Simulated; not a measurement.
# What PBE and r²SCAN cost for Ta2PbO3

The system is a crystal of composition Ta2PbO3. A run at the r²SCAN level (6 atoms, 12×12×4 k mesh) took 8.3 s, on 1 thread of an AMD EPYC 9R45 (Zen 5).

Cell: 6 atoms, space group P-3m1, edges of 3.649, 3.649 and 7.669 Å, angles of 90°, 90° and 120°, 14.74 Å³ per atom. Single points with forces and stress, computed with an electronic-structure code. Settings: a 12×12×4 k mesh; no spin polarisation. Hardware for each run: 1 thread of an AMD EPYC 9R45 (Zen 5).

| Method | Basis | Gap (eV) | Pressure (GPa) | Largest force (eV/Å) | Wall time | Notes |
| --- | --- | --- | --- | --- | --- | --- |
| PBE | PAW, 420 eV | none | 0.0 | 0.001 | 54 s | also bands on a path, DOS, Bader charges, populations and fields on a grid |
| r²SCAN | PAW, 500 eV | none | −4.2 | 0.512 | 8.3 s |  |

No ratio is drawn from the two times, since the runs differ in settings.

The r²SCAN run was launched with `dft run input.yaml --threads 1 --pin off --max-ram 2560MiB --backend cpu --events-out ev --progress --plain --runs-dir out`.

Each time is the wall time of a single run on a host shared with other jobs, which makes it rough. The program was a development build of December 2026, and later builds may differ in speed. Results belong to these settings; their convergence is not shown here.
